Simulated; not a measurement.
The cost of calculations on Lu3N2

The system is a crystal of composition Lu3N2. A run at the r²SCAN level (5 atoms, 12×12×6 k mesh) finished in 2.6 min, on 1 thread of an Intel Xeon Platinum 8375C (Ice Lake).

Cell: 5 atoms, space group P-3m1, edges of 3.389, 3.389 and 8.382 Å, angles of 90°, 90° and 120°, 16.67 Å³ per atom. Single points with forces and stress, computed with an electronic-structure code. Settings: no spin polarisation. Hardware for each run: 1 thread of an Intel Xeon Platinum 8375C (Ice Lake).

Method  Basis        k mesh   Gap (eV)  Pressure (GPa)  Largest force (eV/Å)  Wall time  Notes
LDA     PAW, 420 eV  12×12×6  none      −9.3            0.547                 2.0 min    also bands on a path, DOS, Bader charges and populations
PBE     PAW, 420 eV  6×6×2    none      0.0             0.013                 3.8 s
r²SCAN  PAW, 500 eV  12×12×6  none      −2.2            0.129                 2.6 min    also bands on a path, DOS, Bader charges and populations

No ratio to PBE is drawn for r²SCAN, since the runs differ in settings.

The r²SCAN run was launched with:
    dft run input.yaml --threads 1 --pin off --max-ram 3072MiB --backend cpu --events-out ev --progress --plain --runs-dir out

Each time is the wall time of a single run on a host shared with other jobs, which makes it rough. The program was a development build of December 2026, and later builds may differ in speed. Results belong to these settings; their convergence is not shown here.
